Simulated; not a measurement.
# The cost of calculations on C2H5FTe

C2H5FTe (SMILES CC(F)[TeH]) has 9 atoms, and is taken here as neutral and with spin multiplicity 1. A run at the CCSD(T)/def2-TZVPP level (213 basis functions) needed 1.9 min, on 4 threads of a virtual AMD Turin.

Neighbour distances include: C–Te 2.18 Å, C–F 1.38 Å, C–C 1.50 Å, Te–H 1.66 Å. Single points, computed with an electronic-structure code. Settings: core potential. Hardware for each run: 4 threads of a virtual AMD Turin.

| Method | Basis | Energy (hartree) | Correlation energy (hartree) | HOMO–LUMO gap (eV) | Dipole (D) | Wall time | Notes |
| --- | --- | --- | --- | --- | --- | --- | --- |
| LDA | def2-TZVPP (213 functions) | −445.37241 | – | 3.43 | – | 1.5 s |  |
| BLYP-D4 | def2-TZVPP (213 functions) | −447.05588 | – | 3.39 | – | 2.0 s |  |
| B97M-V | def2-TZVPP (213 functions) | −447.10104 | – | 3.88 | – | 6.5 s |  |
| r²SCAN-D4 | def2-TZVPP (213 functions) | −447.16143 | – | 3.90 | 1.92 | 3.8 s | also forces |
| CAM-B3LYP-D4 | def2-TZVPP (213 functions) | −447.07927 | – | 7.61 | – | 2.9 s |  |
| HSE06-D4 | def2-TZVPP (213 functions) | −446.95782 | – | 4.59 | – | 2.8 s |  |
| PBE0-D4 | def2-TZVPP (213 functions) | −446.96888 | – | 5.35 | – | 2.5 s |  |
| PBE-QIDH | def2-TZVPP (213 functions) | −446.77666 | – | – | – | 5.5 s | 7 frozen orbitals |
| MP2 | def2-QZVPP (403 functions) | −446.42286 | −1.27320 | – | – | 18 s | 7 frozen orbitals |
| RPA@PBE | def2-TZVPP (213 functions) | −446.65499 | −1.56358 | – | – | 6.0 s | 7 frozen orbitals |
| CCSD(T) | def2-TZVPP (213 functions) | −446.24236 | −1.10264 | – | – | 1.9 min | 7 frozen orbitals |

On like hardware and at like settings, PBE-QIDH/def2-TZVPP took about 3.7 times as long as LDA/def2-TZVPP, RPA@PBE/def2-TZVPP about 4.0 times and CCSD(T)/def2-TZVPP about 76 times. No ratio to LDA/def2-TZVPP is drawn for r²SCAN-D4/def2-TZVPP or MP2/def2-QZVPP, since the runs differ in settings.

Each time is the wall time of a single run on a host shared with other jobs, which makes it rough. The times of the program are those of a development build of December 2026. Unless noted, its times include a search for a lower state from other starts. The results hold for the settings shown, and need not be converged.
